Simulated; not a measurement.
# How long does CCSDT(Q) take for GaAsH2?

GaAsH2 has 4 atoms, and is taken here as neutral and with spin multiplicity 1. A run at the CCSDT(Q)/cc-pVDZ level (64 basis functions) took 4.8 s, on 1 thread of an Arm Neoverse V2. Every run below took under a minute.

Neighbour distances: Ga–As 2.56 Å, As–H 1.53 Å. Single points, computed with an electronic-structure code. Each one ran with 1 thread of an Arm Neoverse V2.

| Method | Basis | Energy (hartree) | Correlation energy (hartree) | HOMO–LUMO gap (eV) | Wall time | Notes |
| --- | --- | --- | --- | --- | --- | --- |
| LDA | cc-pVDZ (64 functions) | −4155.52797 | – | – | 1.1 s |  |
| PBE | cc-pVDZ (64 functions) | −4161.23522 | – | 2.10 | 1.5 s |  |
| r²SCAN | cc-pVDZ (64 functions) | −4161.83569 | – | – | 2.8 s |  |
| HF | cc-pVDZ (64 functions) | −4158.54774 | – | – | 2.6 s | unrestricted |
| B3LYP | cc-pVDZ (64 functions) | −4161.96355 | – | – | 1.9 s |  |
| PBE0 | cc-pVDZ (64 functions) | −4161.33895 | – | 3.71 | 1.9 s |  |
| ωB97M-V | cc-pVDZ (64 functions) | −4161.63072 | – | 7.29 | 8.5 s |  |
| B2PLYP | cc-pVDZ (64 functions) | −4161.02313 | – | – | 2.8 s | 28 frozen orbitals |
| RPA@PBE | cc-pVDZ (64 functions) | −4158.82448 | −0.31101 | – | 2.2 s | 28 frozen orbitals |
| CCSD(T) | cc-pVDZ (64 functions) | −4158.74611 | −0.19837 | – | 1.4 s | 28 frozen orbitals |
| CCSD(T) | pcseg-2 (114 functions) | −4158.87216 | −0.23705 | – | 11 s | 28 frozen orbitals; also forces |
| BCCD(T) | cc-pVDZ (64 functions) | −4158.74613 | −0.19839 | – | 1.5 s | 28 frozen orbitals |
| CCSDT(Q) | cc-pVDZ (64 functions) | −4158.74736 | −0.19962 | – | 4.8 s | 28 frozen orbitals |

At the same numerical settings on the same kind of machine, RPA@PBE/cc-pVDZ took about 1.4 times as long as PBE/cc-pVDZ, CCSD(T)/cc-pVDZ about as long and CCSDT(Q)/cc-pVDZ about 3.1 times. No ratio to PBE/cc-pVDZ is drawn for CCSD(T)/pcseg-2, since the runs differ in settings. CCSDT(Q)/cc-pVDZ lies 1.25 millihartree below CCSD(T)/cc-pVDZ.

The CCSDT(Q)/cc-pVDZ run was launched with `dft run in.yaml --threads 1 --pin off --events-out ev --progress --plain --max-ram 2393MiB`.

Each time is the wall time of a single run on a shared host, where other jobs can slow it. The program was a development build of December 2026, and later builds may differ in speed. Unless noted, its times include a search for a lower state from other starts. Results belong to these settings; their convergence is not shown here.
